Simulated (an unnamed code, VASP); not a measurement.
# The cost of calculations on Rb3ScI6

The system is a crystal of composition Rb3ScI6. A relaxation of cell and atoms at the r²SCAN+rVV10 level (10 atoms, 4×4×4 k mesh) took 5.1 min in the unnamed code, on 4 threads of an Intel Xeon at 2.5 GHz (Skylake/Cascade Lake).

Starting cell: 10 atoms, space group R-3, edges of 8.462 Å, angles of 64°, 46.58 Å³ per atom. Relaxation of cell and atoms, run with the unnamed code. Settings: plane waves to 500 eV with PAW; a 4×4×4 k mesh; no spin polarisation. r²SCAN+rVV10 took 5.1 min on 4 threads of an Intel Xeon at 2.5 GHz (Skylake/Cascade Lake). Result: relaxed volume 46.24 Å³/atom, gap 2.89 eV.

The cell is the same as at the start above. Single point with forces, stress and fields on a grid, computed with VASP 6.6.1. Settings: plane waves to 500 eV with PAW (I, Rb_sv, Sc_sv); a 4×4×4 k mesh; no spin polarisation; PBEsol. Result: gap 2.56 eV, pressure 0.0 GPa, largest force 0.010 eV/Å.

The r²SCAN+rVV10 run was launched with `dft run input.yaml --threads 4 --pin off --max-ram 4608MiB --backend cpu --events-out ev --progress --plain --runs-dir out`.

Each time is the wall time of a single run on a shared host, where other jobs can slow it. The unnamed code was a development build of December 2026, and later builds may differ in speed. Gaps are read on the k mesh, which can miss the band edges. Results belong to these settings; their convergence is not shown here.
